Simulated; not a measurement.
# The cost of calculations on TaSeCl3

TaSeCl3 has 5 atoms, and is taken here as neutral and with spin multiplicity 1. A run at the CCSD(T)/def2-SVP level (118 basis functions) needed 12 s, on 4 threads of an Arm Neoverse V2, building on an earlier run. Every run below took under a minute.

Neighbour distances: Ta–Se 2.28 Å, Ta–Cl 2.29 Å. Single points, computed with an electronic-structure code. Settings: no search from other starts; core potential; started from an earlier run. Hardware for each run: 4 threads of an Arm Neoverse V2.

| Method | Basis | Energy (hartree) | Correlation energy (hartree) | HOMO–LUMO gap (eV) | Wall time | Notes |
| --- | --- | --- | --- | --- | --- | --- |
| LDA | def2-TZVP (199 functions) | −3831.52952 | – | 2.99 | 1.2 s |  |
| revPBE-D4 | def2-TZVP (199 functions) | −3839.12527 | – | 3.06 | 2.3 s |  |
| r²SCAN-D4 | def2-TZVP (199 functions) | −3839.43462 | – | 3.37 | 6.0 s |  |
| HSE06-D4 | def2-TZVP (199 functions) | −3838.73170 | – | 4.06 | 4.0 s |  |
| PBE0-D4 | def2-TZVP (199 functions) | −3838.75201 | – | 4.83 | 4.3 s |  |
| r²SCAN0-D4 | def2-TZVP (199 functions) | −3839.35423 | – | 5.05 | 8.0 s |  |
| B2PLYP | def2-TZVP (199 functions) | −3838.60709 | – | – | 6.5 s | 24 frozen orbitals |
| MP2 | def2-TZVP (199 functions) | −3836.22937 | −1.19166 | – | 3.4 s | 24 frozen orbitals |
| RPA@PBE | def2-TZVP (199 functions) | −3836.73384 | −1.78186 | – | 6.0 s | 24 frozen orbitals |
| CCSD(T) | def2-SVP (118 functions) | −3835.21842 | −0.97126 | – | 12 s | 24 frozen orbitals |

No ratio to LDA/def2-TZVP is drawn for the higher levels, because of different settings or a start from an earlier run.

The CCSD(T)/def2-SVP run was launched with `dft run in.yaml --threads 4 --pin off --events-out ev --progress --plain --max-ram 3916MiB`.

Each time is the wall time of a single run on a host shared with other jobs, which makes it rough. The times of the program are those of a development build of December 2026. Results belong to these settings; their convergence is not shown here.
